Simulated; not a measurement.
# Ga4As4H16: results and run times by method

Ga4As4H16 has 24 atoms, and is taken here as neutral and with spin multiplicity 1. A run at the PBE0-D4/def2-SVP level (336 basis functions) finished in 28 s, on 4 threads of an Arm Neoverse V2, building on an earlier run.

Neighbour distances: Ga–As 2.50 Å, As–H 1.51 Å, Ga–H 1.56 to 1.57 Å. Single points, run with an electronic-structure code. Settings: no search from other starts. Each run used 4 threads of an Arm Neoverse V2.

| Method | Basis | Energy (hartree) | HOMO–LUMO gap (eV) | Dipole (D) | Wall time | Notes |
| --- | --- | --- | --- | --- | --- | --- |
| PBE-D4 | def2-SVP (336 functions) | −16647.99782 | 5.09 | – | 11 s | started from an earlier run |
| r²SCAN-D4 | def2-SVP (336 functions) | −16650.49202 | 5.52 | – | 24 s | started from an earlier run |
| HF | 6-31G (248 functions) | −16636.37273 | 12.14 | – | 14 s |  |
| B3LYP-D4 | 6-31G (248 functions) | −16650.19262 | 6.56 | – | 19 s |  |
| PBE0-D4 | def2-SVP (336 functions) | −16648.44898 | 6.93 | 0.05 | 28 s | started from an earlier run; also forces |

With matching settings and hardware, B3LYP-D4/6-31G took about 1.3 times as long as HF/6-31G. No ratio to HF/6-31G is drawn for PBE0-D4/def2-SVP, since the runs differ in settings.

The PBE0-D4/def2-SVP run was launched with `dft run in.yaml --threads 4 --pin off --events-out ev --progress --plain --max-ram 6963MiB`.

Times are wall-clock times, each measured once on a shared host, where other jobs can slow it. The program was a development build of December 2026, and later builds may differ in speed. The results hold for the settings shown, and need not be converged.
